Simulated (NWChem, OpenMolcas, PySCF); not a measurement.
# C2H9NSi: results and run times by method

C2H9NSi has 13 atoms, and is taken here with a charge of +1 and with spin multiplicity 2. A run at the CCSD(T)/6-31G* level (78 basis functions) took 1.9 min in PySCF, on 1 thread of an Arm Neoverse V2.

Neighbour distances: Si–N 1.72 Å, C–N 1.44 Å, Si–H 1.49 to 1.50 Å, C–H 1.09 to 1.10 Å. Single points, computed with PySCF 2.14.0. Settings: 6-31G* (78 functions); unrestricted. Each one ran with 1 thread of an Arm Neoverse V2.

| Method | Energy (hartree) | Correlation energy (hartree) | Wall time | Notes |
| --- | --- | --- | --- | --- |
| PBE | −425.19887 | – | 38 s |  |
| revPBE | −425.43644 | – | 41 s |  |
| TPSS | −425.59906 | – | 92 s |  |
| r²SCAN | −425.42641 | – | 90 s |  |
| B3LYP | −425.56613 | – | 40 s |  |
| PBE0 | −425.25078 | – | 42 s |  |
| ωB97X | −425.49668 | – | 54 s |  |
| B2PLYP | −425.23167 | – | 45 s | 8 frozen orbitals |
| CCSD(T) | −424.60626 | −0.54343 | 1.9 min | 8 frozen orbitals |

With matching settings and hardware, PBE0 took about 1.1 times as long as PBE, B2PLYP about 1.2 times and CCSD(T) about 3.0 times.

The geometry is the same as above. Single points, run with NWChem 7.3.0. Settings: 6-31G* (78 functions); unrestricted. Each run used 1 thread of an Intel Xeon Platinum 8488C (Sapphire Rapids).

| Method | Energy (hartree) | Correlation energy (hartree) | Notes |
| --- | --- | --- | --- |
| PBE | −425.19887 | – |  |
| HF | −424.06283 | – |  |
| PBE0 | −425.25078 | – |  |
| MP2 | −424.52837 | −0.46554 | 8 frozen orbitals |

At the same numerical settings on the same kind of machine, PBE0 took about as long as PBE. No ratio to PBE is drawn for MP2, since the runs differ in settings.

The geometry is the same as above. Single points, computed with OpenMolcas 26.06. Settings: 6-31G* (78 functions). Each one ran with 1 thread of an Intel Xeon 6975P-C (Granite Rapids).

| Method | Energy (hartree) | Notes |
| --- | --- | --- |
| PBE | −425.19887 | unrestricted |
| r²SCAN | −425.42642 | unrestricted |
| HF | −424.06283 | unrestricted |
| PBE0 | −425.25078 | unrestricted |
| CCSD(T) | −424.60630 | 8 frozen orbitals; restricted open-shell |

The CCSD(T) (PySCF) run was launched with `OMP_NUM_THREADS=1 python job.py`.

Each time is the wall time of a single run on a shared host, where other jobs can slow it. The results hold for the settings shown, and need not be converged.
